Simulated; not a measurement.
# ZrHO2: results and run times by method

ZrHO2 has 4 atoms, and is taken here as neutral and with spin multiplicity 2. A run at the CCSDT(Q)/def2-SVP level (64 basis functions) needed 44 s, on one NVIDIA H100 GPU and 2 threads of an AMD EPYC 7R13 (Zen 3). Every run below took under a minute.

Neighbour distances: Zr–O 1.74 to 1.94 Å, Zr–H 1.89 Å. Single points, computed with an electronic-structure code. Settings: def2-SVP (64 functions); unrestricted; core potential.

| Method | Energy (hartree) | Correlation energy (hartree) | Dipole (D) | Wall time | Hardware | Notes |
| --- | --- | --- | --- | --- | --- | --- |
| LDA | −196.78036 | – | – | 3.1 s | 1 thread, AMD EPYC 7R13 (Zen 3) |  |
| PBE | −197.83516 | – | – | 5.0 s | 1 thread, AMD EPYC 7R13 (Zen 3) |  |
| r²SCAN | −197.91738 | – | 5.48 | 9.0 s | 1 thread, AMD EPYC 7R13 (Zen 3) | also forces |
| HF | −196.69812 | – | – | 4.0 s | 1 thread, AMD EPYC 7R13 (Zen 3) |  |
| B3LYP | −197.98042 | – | – | 4.9 s | 1 thread, AMD EPYC 7R13 (Zen 3) |  |
| PBE0 | −197.78613 | – | 5.61 | 6.5 s | 1 thread, AMD EPYC 7R13 (Zen 3) | also forces |
| ωB97M-V | −197.82416 | – | 5.79 | 17 s | 1 thread, AMD EPYC 7R13 (Zen 3) | also forces |
| B2PLYP | −197.67852 | – | – | 7.0 s | 1 thread, AMD EPYC 7R13 (Zen 3) | 6 frozen orbitals |
| RPA@PBE | −197.36227 | −0.75090 | – | 7.5 s | 1 thread, AMD EPYC 7R13 (Zen 3) | 6 frozen orbitals |
| CCSDT(Q) | −197.18276 | −0.48463 | – | 44 s | 1 × NVIDIA H100 + 2 threads, AMD EPYC 7R13 (Zen 3) | 6 frozen orbitals |

No ratio to PBE is drawn for the higher levels, because of different hardware or settings or searches for a lower state. The T1 diagnostic reaches 0.047, so coupled cluster is less dependable here than usual.

The CCSDT(Q) run was launched with `dft run in.yaml --threads 2 --pin off --events-out ev --progress --plain --max-ram 24576MiB --backend cuda --devices 0, --max-vram 18GiB`.

Each time is the wall time of a single run on a host shared with other jobs, which makes it rough. Other jobs may have used the GPU too. The program was a development build of December 2026, and later builds may differ in speed. Unless noted, its times include a search for a lower state from other starts. Results belong to these settings; their convergence is not shown here.
